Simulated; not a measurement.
# What HF and r²SCAN cost for AlSiPH2

AlSiPH2 has 5 atoms, and is taken here as neutral and with spin multiplicity 1. A run at the r²SCAN-D4/def2-SVP level (64 basis functions) finished in 2.9 s, on 1 thread of an AMD EPYC (Zen 3).

Neighbour distances: Si–P 2.12 Å, Al–P 2.31 Å, Al–Si 2.64 Å, Al–H 1.55 to 1.57 Å. Single points, computed with an electronic-structure code. Hardware for each run: 1 thread of an AMD EPYC (Zen 3).

| Method | Basis | Energy (hartree) | HOMO–LUMO gap (eV) | Wall time | Notes |
| --- | --- | --- | --- | --- | --- |
| r²SCAN-D4 | def2-SVP (64 functions) | −874.08682 | 3.03 | 2.9 s | no search from other starts |
| HF | STO-3G (29 functions) | −862.58813 | – | 0.47 s |  |

No cost ratio is given, since the runs differ in settings.

The r²SCAN-D4/def2-SVP run was launched with `dft run input.yaml --threads 1 --pin off --max-ram 2610MiB --events-out events.jsonl --progress --plain --runs-dir runs`.

Each time is the wall time of a single run on a host shared with other jobs, which makes it rough. The program was a development build of December 2026, and later builds may differ in speed. Unless noted, its times include a search for a lower state from other starts. Results belong to these settings; their convergence is not shown here.
